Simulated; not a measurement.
Timings for GaGeSbO: PBE0, CCSD(T) and more

GaGeSbO (SMILES [O]1[Ga]2[Sb]=[Ge]12) has 4 atoms, and is taken here as neutral and with spin multiplicity 1. A run at the CCSD(T)/def2-SVP level (104 basis functions) needed 70 s, on 1 thread of an AMD EPYC 7R43 (Zen 3). Every run below took under five minutes.

Neighbour distances include: Ge–Sb 2.63 Å, Ga–Sb 2.55 Å, Ga–Ge 2.65 Å, Ge–O 1.83 Å. Single points, run with an electronic-structure code. Settings: core potential. Each one ran with 1 thread of an AMD EPYC 7R43 (Zen 3).

Method   Basis                       Energy (hartree)  Correlation energy (hartree)  HOMO–LUMO gap (eV)  Dipole (D)  Wall time  Notes
PBE0     def2-TZVPD (204 functions)  −4316.84362       –                             2.40                0.89        33 s       also forces
MP2      def2-TZVPP (177 functions)  −4313.83728       −1.02978                      –                   –           28 s       23 frozen orbitals
CCSD(T)  def2-SVP (104 functions)    −4312.92789       −0.74142                      –                   –           70 s       23 frozen orbitals

No ratio to PBE0/def2-TZVPD is drawn for MP2/def2-TZVPP or CCSD(T)/def2-SVP, since the runs differ in settings.

The CCSD(T)/def2-SVP run was launched with:
    dft run input.yaml --threads 1 --pin off --max-ram 2610MiB --events-out events.jsonl --progress --plain --runs-dir runs

Each time is the wall time of a single run on a host shared with other jobs, which makes it rough. The program was a development build of December 2026, and later builds may differ in speed. Unless noted, its times include a search for a lower state from other starts. Results belong to these settings; their convergence is not shown here.
